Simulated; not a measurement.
# AgPH3 at 10 levels of theory: results, times and hardware

AgPH3 has 5 atoms, and is taken here with a charge of +1 and with spin multiplicity 1. A run at the CCSD(T)/def2-TZVPPD level (155 basis functions) needed 39 s, on 2 threads of an Arm Neoverse V1. Every run below took under a minute.

Neighbour distances: Ag–P 2.39 Å, P–H 1.40 Å. Single points, computed with an electronic-structure code. Settings: core potential. Each one ran with 2 threads of an Arm Neoverse V1.

| Method | Basis | Energy (hartree) | Correlation energy (hartree) | HOMO–LUMO gap (eV) | Wall time | Notes |
| --- | --- | --- | --- | --- | --- | --- |
| BLYP-D4 | def2-TZVPPD (155 functions) | −489.87757 | – | – | 2.1 s |  |
| PBE-D4 | def2-TZVPPD (155 functions) | −489.76065 | – | – | 1.7 s |  |
| B97M-V | def2-TZVPPD (155 functions) | −489.81193 | – | – | 9.0 s |  |
| r²SCAN-D4 | def2-TZVPPD (155 functions) | −489.93278 | – | – | 3.2 s |  |
| HSE06-D4 | def2-TZVPPD (155 functions) | −489.77123 | – | – | 2.6 s |  |
| PBE0-D4 | def2-TZVPPD (155 functions) | −489.77953 | – | 6.12 | 3.2 s |  |
| ωB97M-V | def2-TZVPPD (155 functions) | −489.81583 | – | – | 8.1 s |  |
| B2PLYP | def2-TZVPPD (155 functions) | −489.70181 | – | – | 4.2 s | 5 frozen orbitals |
| MP2 | def2-QZVPPD (263 functions) | −489.32999 | −0.90805 | – | 11 s | 5 frozen orbitals |
| CCSD(T) | def2-TZVPPD (155 functions) | −489.24560 | −0.83525 | – | 39 s | 5 frozen orbitals |

With matching settings and hardware, ωB97M-V/def2-TZVPPD took about 4.7 times as long as PBE-D4/def2-TZVPPD, B2PLYP/def2-TZVPPD about 2.4 times and CCSD(T)/def2-TZVPPD about 22 times. No ratio to PBE-D4/def2-TZVPPD is drawn for MP2/def2-QZVPPD, since the runs differ in settings.

The CCSD(T)/def2-TZVPPD run was launched with `dft run in.yaml --threads 2 --pin off --events-out ev --progress --plain --max-ram 5222MiB`.

Each time is the wall time of a single run on a host shared with other jobs, which makes it rough. The program was a development build of December 2026, and later builds may differ in speed. Unless noted, its times include a search for a lower state from other starts. Results belong to these settings; their convergence is not shown here.
